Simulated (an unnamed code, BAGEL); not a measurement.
# What HF and B97 cost for SiNH2OF2

SiNH2OF2 (SMILES N[Si]([O])(F)F) has 7 atoms, and is taken here as neutral and with spin multiplicity 4, which need not be its ground state. A run at the B97/def2-TZVPD level (218 basis functions) finished in 31 s in the unnamed code, on 4 threads of an Arm Neoverse V1. Every run below took under a minute.

Neighbour distances: Si–F 1.58 Å, Si–O 1.61 Å, Si–N 1.70 Å, N–H 1.01 Å. Single point, run with BAGEL 1.2.2. Settings: def2-SVP (84 functions); restricted open-shell; density fitting with qzvpp-jkfit. HF took 7.8 s on 1 thread of an Arm Neoverse N1. Result: energy −617.82128 hartree, dipole 0.49 D.

Another geometry was used too. Neighbour distances: Si–F 1.51 to 1.58 Å, Si–O 1.61 Å, Si–N 1.78 Å, N–H 0.97 to 1.10 Å. The geometry need not be a minimum. Single point with forces, computed with the unnamed code. Settings: def2-TZVPD (218 functions); unrestricted. B97 took 31 s on 4 threads of an Arm Neoverse V1. Result: energy −620.26061 hartree, dipole 0.84 D.

The B97/def2-TZVPD run was launched with `dft run in.yaml --threads 4 --pin off --events-out ev --progress --plain --max-ram 10444MiB`.

Times are wall-clock times, each measured once on a host shared with other jobs, which makes it rough. The unnamed code was a development build of December 2026, and later builds may differ in speed. Unless noted, its times include a search for a lower state from other starts. Results belong to these settings; their convergence is not shown here.
